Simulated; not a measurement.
# How long does CCSD(T) take for C2H5BS?

C2H5BS has 9 atoms, and is taken here as neutral and with spin multiplicity 1. A run at the CCSD(T)/def2-TZVPP level (205 basis functions) finished in 57 s, on 2 threads of an Arm Neoverse V2. Every run below took under a minute.

Neighbour distances include: C–S 1.82 Å, B–S 1.77 Å, C–C 1.32 Å, S–H 1.34 Å. Single points, run with an electronic-structure code. Settings: def2-TZVPP (205 functions). Each run used 2 threads of an Arm Neoverse V2.
- PBE-D4: 2.1 s; energy −501.83962 hartree
- r²SCAN-D4: 4.4 s; energy −502.05954 hartree
- B3LYP-D4: 2.5 s; energy −502.19002 hartree
- PBE0-D4: 2.9 s; energy −501.87993 hartree, HOMO–LUMO gap 3.65 eV
- ωB97M-V: 8.5 s; energy −502.06490 hartree
- CCSD(T) (8 frozen orbitals): 57 s; energy −501.42888 hartree, correlation energy −0.69526 hartree

At the same numerical settings on the same kind of machine, r²SCAN-D4 took about 2.1 times as long as PBE-D4, ωB97M-V about 4.1 times and CCSD(T) about 27 times.

The CCSD(T) run was launched with `dft run in.yaml --threads 2 --pin off --events-out ev --progress --plain --max-ram 4352MiB`.

Times are wall-clock times, each measured once on a host shared with other jobs, which makes it rough. The program was a development build of December 2026, and later builds may differ in speed. Unless noted, its times include a search for a lower state from other starts. The results hold for the settings shown, and need not be converged.
